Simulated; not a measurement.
# C2H2F3I at 12 levels of theory: results, times and hardware

C2H2F3I (SMILES FC(F)C(F)I) has 8 atoms, and is taken here as neutral and with spin multiplicity 1. A run at the CCSD(T)/def2-TZVPP level (233 basis functions) took 5.8 min, on 4 threads of an Arm Neoverse V1. Every run below took under ten minutes.

Neighbour distances: C–I 2.14 Å, C–F 1.34 to 1.36 Å, C–C 1.52 Å, C–H 1.09 Å. Single points, computed with an electronic-structure code. Settings: core potential. Hardware for each run: 4 threads of an Arm Neoverse V1.

| Method | Basis | Energy (hartree) | Correlation energy (hartree) | HOMO–LUMO gap (eV) | Dipole (D) | Wall time | Notes |
| --- | --- | --- | --- | --- | --- | --- | --- |
| LDA | def2-TZVPP (233 functions) | −671.79238 | – | 4.30 | – | 1.2 s |  |
| revPBE-D4 | def2-TZVPP (233 functions) | −674.74047 | – | 4.39 | – | 2.0 s |  |
| B97M-V | def2-TZVPP (233 functions) | −674.68090 | – | 4.93 | – | 11 s |  |
| r²SCAN-D4 | def2-TZVPP (233 functions) | −674.75680 | – | 4.83 | 2.10 | 5.5 s | also forces |
| HF | def2-TZVPD (271 functions) | −672.02273 | – | – | 2.60 | 21 s | also forces |
| BHLYP-D4 | def2-TZVPP (233 functions) | −674.60429 | – | 8.46 | – | 3.4 s |  |
| HSE06 | def2-TZVPP (233 functions) | −674.42533 | – | – | – | 2.9 s |  |
| PBE0-D4 | def2-TZVPP (233 functions) | −674.44844 | – | 6.47 | – | 3.2 s |  |
| B2PLYP | def2-TZVPP (233 functions) | −674.41101 | – | – | – | 7.0 s | 9 frozen orbitals |
| MP2 | def2-QZVPP (427 functions) | −673.87374 | −1.83432 | – | – | 22 s | 9 frozen orbitals |
| RPA@PBE | def2-TZVPP (233 functions) | −674.18876 | −2.24166 | – | – | 6.0 s | 9 frozen orbitals |
| CCSD(T) | def2-TZVPP (233 functions) | −673.62110 | −1.59915 | – | – | 5.8 min | 9 frozen orbitals |

At the same numerical settings on the same kind of machine, B2PLYP/def2-TZVPP took about 5.6 times as long as LDA/def2-TZVPP, RPA@PBE/def2-TZVPP about 4.8 times and CCSD(T)/def2-TZVPP about 280 times. No ratio to LDA/def2-TZVPP is drawn for r²SCAN-D4/def2-TZVPP or MP2/def2-QZVPP, since the runs differ in settings.

The CCSD(T)/def2-TZVPP run was launched with `dft run in.yaml --threads 4 --pin off --events-out ev --progress --plain --max-ram 10444MiB`.

Each time is the wall time of a single run on a shared host, where other jobs can slow it. The times of the program are those of a development build of December 2026. Unless noted, its times include a search for a lower state from other starts. The results hold for the settings shown, and need not be converged.
